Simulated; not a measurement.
# AlSiAsH4: results and run times by method

AlSiAsH4 (SMILES [AlH2-]1[SiH]=[AsH+]1) has 7 atoms, and is taken here as neutral and with spin multiplicity 1. A run at the r²SCAN-D4/def2-SVP level (88 basis functions) took 5.1 s, on 1 thread of an AMD EPYC (Zen 3). Every run below took under ten seconds.

Neighbour distances include: Si–As 2.42 Å, Al–As 2.40 Å, Al–Si 2.60 Å, As–H 1.51 Å. Single points, run with an electronic-structure code. Each run used 1 thread of an AMD EPYC (Zen 3).

| Method | Basis | Energy (hartree) | HOMO–LUMO gap (eV) | Wall time | Notes |
| --- | --- | --- | --- | --- | --- |
| r²SCAN-D4 | def2-SVP (88 functions) | −2769.62888 | 1.36 | 5.1 s | no search from other starts |
| HF | STO-3G (40 functions) | −2736.14954 | – | 0.88 s |  |

No cost ratio is given, since the runs differ in settings.

The r²SCAN-D4/def2-SVP run was launched with `dft run input.yaml --threads 1 --pin off --max-ram 2610MiB --events-out events.jsonl --progress --plain --runs-dir runs`.

Each time is the wall time of a single run on a shared host, where other jobs can slow it. The times of the program are those of a development build of December 2026. Unless noted, its times include a search for a lower state from other starts. Results belong to these settings; their convergence is not shown here.
